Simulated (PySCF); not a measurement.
# C8H10N at 2 levels of theory: results, times and hardware

C8H10N (SMILES CC[N-]c1ccccc1) has 19 atoms, and is taken here with a charge of −1 and with spin multiplicity 1. An NMR calculation at the PBE0/pcSseg-1 level (203 basis functions) finished in 29 s in PySCF, on 1 thread of an Arm Neoverse V1. Every run below took under a minute.

Neighbour distances: C–N 1.33 to 1.43 Å, C–C 1.38 to 1.53 Å, C–H 1.09 to 1.12 Å. NMR calculation, run with PySCF 2.14.0 (with in-house routines). Settings: pcSseg-1 (203 functions); density fitting. PBE0 took 29 s on 1 thread of an Arm Neoverse V1. Result: mean C shielding 81.9 ppm, mean H shielding 27.57 ppm, HOMO–LUMO gap 4.49 eV.

The geometry is the same as above. Single point, computed with PySCF 2.14.0 (with in-house routines). Settings: ma-def2-SVP (212 functions); density fitting. ωB97X-D3(BJ) took 16 s on 1 thread of an Arm Neoverse V1. Result: energy −365.55508 hartree, HOMO–LUMO gap 6.75 eV.

Each time is the wall time of a single run on a host shared with other jobs, which makes it rough. The results hold for the settings shown, and need not be converged.
